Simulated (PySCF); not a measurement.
# Timings for C6H7F3GaN: PBE0 and B3LYP

C6H7F3GaN (SMILES FC(F)(F)c1cc[n+]([GaH3-])cc1) has 18 atoms, and is taken here as neutral and with spin multiplicity 1. An NMR calculation at the B3LYP/pcSseg-2 level (521 basis functions) needed 3.1 min in PySCF, on 1 thread of an Arm Neoverse V2. Every run below took under five minutes.

Neighbour distances include: Ga–N 2.14 Å, C–F 1.33 Å, C–N 1.33 to 1.34 Å, C–C 1.39 to 1.51 Å. NMR calculations, run with PySCF 2.14.0 (with in-house routines). Settings: density fitting. Each run used 1 thread of an Arm Neoverse V2.
- B3LYP (pcSseg-2, 521 functions): 3.1 min; mean C shielding 34.2 ppm, mean H shielding 24.49 ppm, HOMO–LUMO gap 4.47 eV
- PBE0 (pcSseg-1, 246 functions; continuum solvent, tetrahydrofuran): 45 s; mean C shielding 43.6 ppm, mean H shielding 24.44 ppm, HOMO–LUMO gap 5.72 eV

No ratio is drawn from the two times, since the runs differ in settings.

Each time is the wall time of a single run on a shared host, where other jobs can slow it. The results hold for the settings shown, and need not be converged.
